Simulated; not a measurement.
# How long does CCSD(T) take for C3H12BN?

C3H12BN (SMILES C[NH2+][BH-](C)C) has 17 atoms, and is taken here as neutral and with spin multiplicity 1. A run at the CCSD(T)/def2-TZVPP level (323 basis functions) finished in 32 min, on 4 threads of an Arm Neoverse N1.

Neighbour distances include: C–N 1.47 Å, B–N 1.65 Å, B–C 1.61 Å, N–H 1.02 Å. Single points, run with an electronic-structure code. Each one ran with 4 threads of an Arm Neoverse N1.

| Method | Basis | Energy (hartree) | Correlation energy (hartree) | HOMO–LUMO gap (eV) | Dipole (D) | Wall time | Notes |
| --- | --- | --- | --- | --- | --- | --- | --- |
| BLYP-D4 | def2-TZVPP (323 functions) | −201.14221 | – | 5.41 | – | 5.0 s |  |
| revPBE-D4 | def2-TZVPP (323 functions) | −201.21158 | – | 5.53 | – | 5.0 s |  |
| B97M-V | def2-TZVPP (323 functions) | −201.24662 | – | 6.02 | – | 20 s |  |
| r²SCAN-D4 | def2-TZVPP (323 functions) | −201.11535 | – | 6.44 | 4.77 | 11 s | also forces |
| HSE06-D4 | def2-TZVPP (323 functions) | −200.98314 | – | 6.86 | – | 7.5 s |  |
| PBE0-D4 | def2-TZVPP (323 functions) | −200.99712 | – | 7.63 | – | 7.0 s |  |
| r²SCAN0-D4 | def2-TZVPP (323 functions) | −201.10182 | – | 8.26 | – | 11 s |  |
| PBE-QIDH | def2-TZVPP (323 functions) | −200.96496 | – | – | – | 14 s | 5 frozen orbitals |
| MP2 | def2-QZVPP (645 functions) | −200.76866 | −0.94777 | – | – | 74 s | 5 frozen orbitals |
| RPA@PBE | def2-TZVPP (323 functions) | −201.28598 | −1.52169 | – | – | 15 s | 5 frozen orbitals |
| CCSD(T) | def2-TZVPP (323 functions) | −200.79955 | −0.98849 | – | – | 32 min | 5 frozen orbitals |

With matching settings and hardware, PBE-QIDH/def2-TZVPP took about 2.8 times as long as BLYP-D4/def2-TZVPP, RPA@PBE/def2-TZVPP about 2.9 times and CCSD(T)/def2-TZVPP about 380 times. No ratio to BLYP-D4/def2-TZVPP is drawn for r²SCAN-D4/def2-TZVPP or MP2/def2-QZVPP, since the runs differ in settings.

The CCSD(T)/def2-TZVPP run was launched with `dft run in.yaml --threads 4 --pin off --events-out ev --progress --plain --max-ram 11315MiB`.

Times are wall-clock times, each measured once on a shared host, where other jobs can slow it. The times of the program are those of a development build of December 2026. Unless noted, its times include a search for a lower state from other starts. Results belong to these settings; their convergence is not shown here.
